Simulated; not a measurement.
# Si29 at 4 levels of theory: results, times and hardware

The system is a supercell of composition Si29. A run at the HSE06 level (29 atoms, 1×1×1 shifted k mesh) needed 6.0 s, on one NVIDIA H100 GPU and 2 threads of an AMD EPYC 7R13 (Zen 3), building on an earlier run.

Cell: 29 atoms, edges of 9.474 Å, angles of 109.5°, 22.57 Å³ per atom. Single points with forces, run with an electronic-structure code. Settings: a 1×1×1 shifted k mesh; no spin polarisation. Hardware for each run: one NVIDIA H100 GPU and 2 threads of an AMD EPYC 7R13 (Zen 3).
- LDA (plane waves to 420 eV with PAW (an earlier set)): 3.4 s; gap 0.32 eV, largest force 0.160 eV/Å
- PBE (plane waves to 550 eV with PAW (an earlier set)): 2.4 s; gap 0.31 eV, largest force 0.022 eV/Å
- r²SCAN (plane waves to 500 eV with PAW (an earlier set)): 2.8 s; gap 0.33 eV, largest force 0.197 eV/Å
- HSE06 (plane waves to 420 eV with PAW (an earlier set); started from an earlier run; also populations and analysis of states): 6.0 s; largest force 0.142 eV/Å

No ratio to PBE is drawn for r²SCAN or HSE06, since the runs differ in settings. At one k point in this cell, the results of HSE06 may be off. A busy host probably lengthened the run of r²SCAN.

Each time is the wall time of a single run on a host shared with other jobs, which makes it rough. Other jobs may have used the GPU too. The program was a development build of December 2026, and later builds may differ in speed. Gaps lie between the cell's highest filled and lowest empty level on the k mesh. The 1×1×1 mesh is coarse, and a denser one would cost more. The results hold for the settings shown, and need not be converged.
